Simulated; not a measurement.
# What PBEsol and HSE06 cost for Ga48HO71

The system is a supercell of composition Ga48HO71 with a charge of +1 per cell. A relaxation of the atoms at the HSE06 level (120 atoms, 1×1×1 shifted k mesh) finished in 2.2 min, on one NVIDIA GB300 GPU and 8 threads of an Arm Neoverse V2. Every run below took under five minutes.

Starting cell: 120 atoms, edges of 12.277, 9.142 and 11.621 Å, angles of 90°, 103.7° and 90°, 10.56 Å³ per atom. Relaxation of the atoms, computed with an electronic-structure code. Further output: populations and analysis of states. Settings: plane waves to 420 eV with PAW; a 1×1×1 shifted k mesh; no spin polarisation; symmetry off. HSE06 took 2.2 min on one NVIDIA GB300 GPU and 8 threads of an Arm Neoverse V2. Result: gap 5.07 eV.

Starting cell: 120 atoms, edges of 12.277, 9.142 and 11.621 Å, angles of 90°, 103.7° and 90°, 10.56 Å³ per atom. Its atoms' positions may differ from those above. Relaxation of the atoms, computed with an electronic-structure code. Further output: populations. Settings: plane waves to 420 eV with PAW; a 1×1×1 shifted k mesh; no spin polarisation; symmetry off. PBEsol took 12 s on one NVIDIA GB300 GPU and 8 threads of an Arm Neoverse V2. Result: gap 3.18 eV.

The HSE06 run was launched with `dft run in.yaml --threads 8 --pin off --max-ram 118750MiB --runs-dir r --events-out ev --progress --plain --backend cuda --devices 0,`.

Each time is the wall time of a single run on a host shared with other jobs, which makes it rough. Other jobs may have used the GPU too. The times of the program are those of a development build of December 2026. Gaps lie between the cell's highest filled and lowest empty level on the k mesh. The results hold for the settings shown, and need not be converged.
